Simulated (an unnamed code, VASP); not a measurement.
# BeLa3SbS7: results and run times by method

The system is a periodic cell of composition BeLa3SbS7. A run at the r²SCAN level (24 atoms, 3×3×5 k mesh) needed 3.9 min in the unnamed code, on 1 thread of an Arm Neoverse V2.

Cell: 24 atoms, space group P6_3, edges of 10.295, 10.295 and 6.253 Å, angles of 90°, 90° and 120°, 23.91 Å³ per atom. Single points with forces, stress, populations and field gradients, computed with the unnamed code. Settings: a 3×3×5 k mesh; no spin polarisation. Hardware for each run: 1 thread of an Arm Neoverse V2.

| Method | Basis | Gap (eV) | Pressure (GPa) | Largest force (eV/Å) | Wall time | Notes |
| --- | --- | --- | --- | --- | --- | --- |
| PBE | PAW, 420 eV | 1.42 | −0.1 | 0.144 | 1.9 min |  |
| r²SCAN | PAW, 500 eV | 1.59 | −0.4 | 0.397 | 3.9 min | also fields on a grid |

No ratio is drawn from the two times, since the runs differ in settings.

The cell is the same as above. Single point with forces, stress and field gradients, run with VASP 6.6.1. Settings: plane waves to 520 eV with PAW (Be, La, S, Sb); a 3×3×5 k mesh; no spin polarisation. r²SCAN result: gap 1.59 eV, pressure −0.5 GPa, largest force 0.359 eV/Å.

The r²SCAN (unnamed code) run was launched with `dft run input.yaml --threads 1 --pin off --max-ram 2560MiB --backend cpu --events-out ev --progress --plain --runs-dir out`.

Times are wall-clock times, each measured once on a shared host, where other jobs can slow it. The unnamed code was a development build of December 2026, and later builds may differ in speed. Gaps are read on the k mesh, which can miss the band edges. Results belong to these settings; their convergence is not shown here.
